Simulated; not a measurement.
# InAlSiH4: results and run times by method

InAlSiH4 has 7 atoms, and is taken here as neutral and with spin multiplicity 3, which need not be its ground state. A run at the r²SCAN-D4/def2-SVP level (82 basis functions) finished in 3.6 s, on 1 thread of an Intel Xeon 6975P-C (Granite Rapids).

Neighbour distances include: In–Al 2.94 Å, Al–Si 2.40 Å, In–H 2.02 Å, Si–H 1.51 Å. Single points, run with an electronic-structure code. Settings: unrestricted. Each one ran with 1 thread of an Intel Xeon 6975P-C (Granite Rapids).

| Method | Basis | Energy (hartree) | Wall time | Notes |
| --- | --- | --- | --- | --- |
| r²SCAN-D4 | def2-SVP (82 functions) | −724.18174 | 3.6 s | no search from other starts; core potential |
| HF | STO-3G (49 functions) | −6209.60983 | 2.0 s |  |

No ratio is drawn from the two times, since the runs differ in settings.

The r²SCAN-D4/def2-SVP run was launched with `dft run input.yaml --threads 1 --pin off --max-ram 2610MiB --events-out events.jsonl --progress --plain --runs-dir runs`.

Each time is the wall time of a single run on a host shared with other jobs, which makes it rough. The times of the program are those of a development build of December 2026. Unless noted, its times include a search for a lower state from other starts. The results hold for the settings shown, and need not be converged.
